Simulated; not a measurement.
# InSi3H4F at 2 levels of theory: results, times and hardware

InSi3H4F has 9 atoms, and is taken here as neutral and with spin multiplicity 1. A run at the r²SCAN-D4/def2-SVP level (114 basis functions) took 2.6 s, on 2 threads of an Intel Xeon Platinum 8259CL (Cascade Lake).

Neighbour distances: In–Si 3.06 Å, Si–Si 2.32 Å, Si–F 1.74 Å, Si–H 1.49 to 1.51 Å. No bond of normal length joins InSi3H3F and H, which come within 2.29 Å. Single points, computed with an electronic-structure code. Each one ran with 2 threads of an Intel Xeon Platinum 8259CL (Cascade Lake).

| Method | Basis | Energy (hartree) | HOMO–LUMO gap (eV) | Wall time | Notes |
| --- | --- | --- | --- | --- | --- |
| r²SCAN-D4 | def2-SVP (114 functions) | −1160.36920 | 1.15 | 2.6 s | no search from other starts; core potential |
| HF | STO-3G (63 functions) | −6639.78470 | – | 1.3 s |  |

No cost ratio is given, since the runs differ in settings.

The r²SCAN-D4/def2-SVP run was launched with `dft run input.yaml --threads 2 --pin off --max-ram 4350MiB --events-out events.jsonl --progress --plain --runs-dir runs`.

Times are wall-clock times, each measured once on a host shared with other jobs, which makes it rough. The program was a development build of December 2026, and later builds may differ in speed. Unless noted, its times include a search for a lower state from other starts. Results belong to these settings; their convergence is not shown here.
